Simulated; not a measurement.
# Timings for SiH4SO2: HF and r²SCAN

SiH4SO2 (SMILES O=[SiH]O.S) has 8 atoms, and is taken here as neutral and with spin multiplicity 1. A run at the r²SCAN-D4/def2-SVP level (84 basis functions) finished in 1.2 s, on 2 threads of an Arm Neoverse V1.

Neighbour distances: Si–O 1.51 to 1.61 Å, S–H 1.33 Å, Si–H 1.44 Å, O–H 0.95 Å. No bond of normal length joins SiH2O2 and H2S, which come within 1.91 Å. Single points, computed with an electronic-structure code. Each one ran with 2 threads of an Arm Neoverse V1.

| Method | Basis | Energy (hartree) | Wall time | Notes |
| --- | --- | --- | --- | --- |
| r²SCAN-D4 | def2-SVP (84 functions) | −840.11145 | 1.2 s | no search from other starts |
| HF | STO-3G (32 functions) | −828.68686 | 0.12 s |  |

No ratio is drawn from the two times, since the runs differ in settings.

The r²SCAN-D4/def2-SVP run was launched with `dft run input.yaml --threads 2 --pin off --max-ram 4350MiB --events-out events.jsonl --progress --plain --runs-dir runs`.

Each time is the wall time of a single run on a shared host, where other jobs can slow it. The times of the program are those of a development build of December 2026. Unless noted, its times include a search for a lower state from other starts. The results hold for the settings shown, and need not be converged.
